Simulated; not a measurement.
# The cost of calculations on C3HF5

C3HF5 (SMILES FC1C(F)(F)C1(F)F) has 9 atoms, and is taken here as neutral and with spin multiplicity 1. A run at the CCSD(T)/def2-TZVPP level (262 basis functions) finished in 8.6 min, on 4 threads of an Arm Neoverse V1.

Neighbour distances: C–F 1.33 to 1.34 Å, C–C 1.50 to 1.51 Å, C–H 1.09 Å. Single points, computed with an electronic-structure code. Each run used 4 threads of an Arm Neoverse V1.

| Method | Basis | Energy (hartree) | Correlation energy (hartree) | HOMO–LUMO gap (eV) | Dipole (D) | Wall time | Notes |
| --- | --- | --- | --- | --- | --- | --- | --- |
| LDA | def2-TZVPP (262 functions) | −610.14718 | – | 5.80 | – | 1.3 s |  |
| revPBE-D4 | def2-TZVPP (262 functions) | −614.14375 | – | 5.98 | – | 2.2 s |  |
| B97M-V | def2-TZVPP (262 functions) | −614.14531 | – | 6.84 | – | 11 s |  |
| r²SCAN-D4 | def2-TZVPP (262 functions) | −614.05895 | – | 6.62 | 1.37 | 5.5 s | also forces |
| BHLYP-D4 | def2-TZVPP (262 functions) | −614.07386 | – | 11.64 | – | 3.7 s |  |
| HSE06-D4 | def2-TZVPP (262 functions) | −613.69984 | – | 7.97 | – | 3.8 s |  |
| PBE0-D4 | def2-TZVPP (262 functions) | −613.72570 | – | 8.77 | – | 3.4 s |  |
| PBE-QIDH | def2-TZVPP (262 functions) | −613.63609 | – | – | – | 7.5 s | 8 frozen orbitals |
| MP2 | def2-QZVPP (486 functions) | −613.43326 | −1.84917 | – | – | 28 s | 8 frozen orbitals |
| RPA@PBE | def2-TZVPP (262 functions) | −614.00744 | −2.54960 | – | – | 7.0 s | 8 frozen orbitals |
| CCSD(T) | def2-TZVPP (262 functions) | −613.32624 | −1.76819 | – | – | 8.6 min | 8 frozen orbitals |

At the same numerical settings on the same kind of machine, PBE-QIDH/def2-TZVPP took about 5.8 times as long as LDA/def2-TZVPP, RPA@PBE/def2-TZVPP about 5.4 times and CCSD(T)/def2-TZVPP about 400 times. No ratio to LDA/def2-TZVPP is drawn for r²SCAN-D4/def2-TZVPP or MP2/def2-QZVPP, since the runs differ in settings.

The CCSD(T)/def2-TZVPP run was launched with `dft run in.yaml --threads 4 --pin off --events-out ev --progress --plain --max-ram 11315MiB`.

Each time is the wall time of a single run on a shared host, where other jobs can slow it. The program was a development build of December 2026, and later builds may differ in speed. Unless noted, its times include a search for a lower state from other starts. The results hold for the settings shown, and need not be converged.
